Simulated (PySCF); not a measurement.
# How long does PBE0 take for C7H13BrO2?

C7H13BrO2 (SMILES CC(Br)C(C)(C)COC=O) has 23 atoms, and is taken here as neutral and with spin multiplicity 1. An NMR calculation at the PBE0/6-31G* level (184 basis functions) finished in 35 s in PySCF, on 1 thread of an Arm Neoverse V2. Every run below took under a minute.

Neighbour distances: C–Br 1.97 Å, C–O 1.19 to 1.43 Å, C–C 1.52 to 1.54 Å, C–H 1.09 to 1.10 Å. NMR calculation, computed with PySCF 2.14.0 (with in-house routines). Settings: 6-31G* (184 functions); density fitting. PBE0 took 35 s on 1 thread of an Arm Neoverse V2. Result: mean C shielding 140.8 ppm, mean H shielding 29.83 ppm, HOMO–LUMO gap 7.90 eV.

Another geometry was used too. Neighbour distances: C–Br 1.98 Å, C–O 1.20 to 1.44 Å, C–C 1.52 to 1.54 Å, C–H 1.09 to 1.11 Å. Single point, computed with PySCF 2.14.0 (with in-house routines). Settings: 6-31G* (184 functions); density fitting. TPSS took 48 s on 1 thread of an Arm Neoverse V2. Result: energy −2998.84576 hartree, HOMO–LUMO gap 5.60 eV, dipole 1.40 D.

Times are wall-clock times, each measured once on a shared host, where other jobs can slow it. Results belong to these settings; their convergence is not shown here.
